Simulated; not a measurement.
# The cost of calculations on C5H10BF

C5H10BF (SMILES FB1CCCCC1) has 17 atoms, and is taken here as neutral and with spin multiplicity 1. A run at the CCSD(T)/def2-SVP level (148 basis functions) needed 38 s, on 4 threads of an Arm Neoverse V1. Every run below took under a minute.

Neighbour distances: B–F 1.34 Å, C–C 1.54 to 1.55 Å, B–C 1.57 Å, C–H 1.10 to 1.11 Å. Single points, run with an electronic-structure code. Each one ran with 4 threads of an Arm Neoverse V1.

| Method | Basis | Energy (hartree) | Correlation energy (hartree) | HOMO–LUMO gap (eV) | Dipole (D) | Wall time | Notes |
| --- | --- | --- | --- | --- | --- | --- | --- |
| PBE0 | def2-SVPD (223 functions) | −320.73219 | – | 7.82 | 1.52 | 6.3 s | also forces |
| MP2 | def2-TZVPP (357 functions) | −320.68403 | −1.20123 | – | – | 10 s | 7 frozen orbitals |
| CCSD(T) | def2-SVP (148 functions) | −320.19299 | −1.06898 | – | – | 38 s | 7 frozen orbitals |

No ratio to PBE0/def2-SVPD is drawn for MP2/def2-TZVPP or CCSD(T)/def2-SVP, since the runs differ in settings.

Another geometry was used too. Neighbour distances: B–F 1.32 Å, C–C 1.53 to 1.54 Å, B–C 1.58 Å, C–H 1.09 Å. Single point, computed with an electronic-structure code. Settings: def2-SVP (148 functions); no search from other starts. r²SCAN-D4 took 2.1 s on 4 threads of an Arm Neoverse V1. Result: energy −320.89826 hartree.

The CCSD(T)/def2-SVP run was launched with `dft run input.yaml --threads 4 --pin off --max-ram 7830MiB --events-out events.jsonl --progress --plain --runs-dir runs`.

Times are wall-clock times, each measured once on a host shared with other jobs, which makes it rough. The times of the program are those of a development build of December 2026. Unless noted, its times include a search for a lower state from other starts. Results belong to these settings; their convergence is not shown here.
